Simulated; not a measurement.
# GeH4ClF: results and run times by method

GeH4ClF has 7 atoms, and is taken here as neutral and with spin multiplicity 1. A run at the CCSD(T)/def2-TZVPP level (177 basis functions) took 28 s, on 4 threads of a virtual AMD Turin.

Neighbour distances: Ge–Cl 2.18 Å, Ge–H 1.53 Å, F–H 0.93 Å. No bond of normal length joins GeH3Cl and HF, which come within 2.20 Å. The geometry need not be a minimum. Single points, computed with an electronic-structure code. Each one ran with 4 threads of a virtual AMD Turin.

| Method | Basis | Energy (hartree) | Correlation energy (hartree) | HOMO–LUMO gap (eV) | Wall time | Notes |
| --- | --- | --- | --- | --- | --- | --- |
| BLYP-D4 | def2-TZVPP (177 functions) | −2639.59058 | – | – | 1.3 s |  |
| PBE-D4 | def2-TZVPP (177 functions) | −2638.94291 | – | – | 1.1 s |  |
| B97M-V | def2-TZVPP (177 functions) | −2639.00384 | – | – | 3.2 s |  |
| r²SCAN-D4 | def2-TZVPP (177 functions) | −2639.46441 | – | – | 2.1 s |  |
| HF | STO-3G (36 functions) | −2606.71061 | – | – | 0.21 s |  |
| B3LYP-D4 | def2-TZVPP (177 functions) | −2639.62206 | – | – | 1.8 s |  |
| PBE0-D4 | def2-TZVPP (177 functions) | −2639.03844 | – | 8.55 | 1.8 s |  |
| ωB97M-V | def2-TZVPP (177 functions) | −2639.36796 | – | – | 3.8 s |  |
| PBE-QIDH | def2-TZVPP (177 functions) | −2638.61697 | – | – | 2.6 s | 15 frozen orbitals |
| MP2 | def2-QZVPP (336 functions) | −2637.82917 | −1.03823 | – | 8.5 s | 15 frozen orbitals |
| RPA@PBE | def2-TZVPP (177 functions) | −2637.83984 | −1.16092 | – | 2.3 s | 15 frozen orbitals |
| CCSD(T) | def2-TZVPP (177 functions) | −2637.51389 | −0.78304 | – | 28 s | 15 frozen orbitals |

At the same numerical settings on the same kind of machine, PBE-QIDH/def2-TZVPP took about 2.4 times as long as PBE-D4/def2-TZVPP, RPA@PBE/def2-TZVPP about 2.0 times and CCSD(T)/def2-TZVPP about 25 times. No ratio to PBE-D4/def2-TZVPP is drawn for MP2/def2-QZVPP, since the runs differ in settings.

The CCSD(T)/def2-TZVPP run was launched with `dft run in.yaml --threads 4 --pin off --events-out ev --progress --plain --max-ram 9574MiB`.

Times are wall-clock times, each measured once on a shared host, where other jobs can slow it. The times of the program are those of a development build of December 2026. Unless noted, its times include a search for a lower state from other starts. Results belong to these settings; their convergence is not shown here.
